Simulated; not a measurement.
# What PBE and HSE06 cost for W17InS35

The system is a supercell of composition W17InS35. A run at the HSE06 level (53 atoms, 1×1×1 shifted k mesh) finished in 2.1 min, on one NVIDIA H100 GPU and 2 threads of an AMD EPYC 7R13 (Zen 3), building on an earlier run. Every run below took under five minutes.

Cell: 53 atoms, edges of 9.381, 9.381 and 12.165 Å, angles of 90°, 90° and 120°, 17.49 Å³ per atom. Single points with forces, computed with an electronic-structure code. Settings: a 1×1×1 shifted k mesh; spin-polarised; total moment held. Hardware for each run: one NVIDIA H100 GPU and 2 threads of an AMD EPYC 7R13 (Zen 3).

| Method | Basis | Gap (eV) | Largest force (eV/Å) | Net moment (μB) | Wall time | Notes |
| --- | --- | --- | --- | --- | --- | --- |
| PBE | PAW (an earlier set), 550 eV | 0.21 | 0.025 | 1.00 | 18 s |  |
| r²SCAN | PAW (an earlier set), 500 eV | 0.37 | 0.325 | 1.00 | 18 s |  |
| HSE06 | PAW (an earlier set), 420 eV | – | 0.566 | – | 2.1 min | started from an earlier run; also populations, field gradients and analysis of states |

No ratio to PBE is drawn for r²SCAN or HSE06, since the runs differ in settings. At one k point in this cell, the results of HSE06 may be off.

Each time is the wall time of a single run on a host shared with other jobs, which makes it rough. Other jobs may have used the GPU too. The times of the program are those of a development build of December 2026. With spin, its times can include a search for a lower state. Gaps lie between the cell's highest filled and lowest empty level on the k mesh. The 1×1×1 mesh is coarse, and a denser one would cost more. Some runs may not have reached the lowest state. The results hold for the settings shown, and need not be converged.
